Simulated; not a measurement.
AlBH3O2F at 11 levels of theory: results, times and hardware

AlBH3O2F (SMILES B[O][Al]([OH])[F]) has 8 atoms, and is taken here as neutral and with spin multiplicity 1. A run at the CCSD(T)/def2-TZVPP level (208 basis functions) finished in 1.9 min, on 2 threads of an Arm Neoverse V1.

Neighbour distances include: Al–F 1.64 Å, Al–O 1.66 to 1.68 Å, B–O 1.34 Å, O–H 0.96 Å. Single points, run with an electronic-structure code. Settings: def2-TZVPP (208 functions). Each one ran with 2 threads of an Arm Neoverse V1.

Method     Energy (hartree)  Correlation energy (hartree)  HOMO–LUMO gap (eV)  Dipole (D)  Wall time  Notes
BLYP-D4    −519.70643        –                             4.86                –           2.7 s
revPBE-D4  −519.58756        –                             5.01                –           2.5 s
B97M-V     −519.59965        –                             5.44                –           11 s
r²SCAN-D4  −519.57550        –                             5.75                1.65        6.0 s      also forces
BHLYP-D4   −519.62839        –                             9.39                –           3.6 s
HSE06-D4   −519.30402        –                             6.48                –           3.7 s
PBE0-D4    −519.32290        –                             7.25                –           3.4 s
PBE-QIDH   −519.20361        –                             –                   –           6.5 s      9 frozen orbitals
MP2        −518.78428        −0.89528                      –                   –           3.3 s      9 frozen orbitals
RPA@PBE    −519.22025        −1.38912                      –                   –           8.5 s      9 frozen orbitals
CCSD(T)    −518.82925        −0.94025                      –                   –           1.9 min    9 frozen orbitals

At the same numerical settings on the same kind of machine, MP2 took about 1.2 times as long as BLYP-D4, RPA@PBE about 3.2 times and CCSD(T) about 43 times. No ratio to BLYP-D4 is drawn for r²SCAN-D4, since the runs differ in settings. MP2 gives 95 % of the correlation energy of CCSD(T).

The CCSD(T) run was launched with:
    dft run in.yaml --threads 2 --pin off --events-out ev --progress --plain --max-ram 4352MiB

Each time is the wall time of a single run on a host shared with other jobs, which makes it rough. The program was a development build of December 2026, and later builds may differ in speed. Unless noted, its times include a search for a lower state from other starts. Results belong to these settings; their convergence is not shown here.
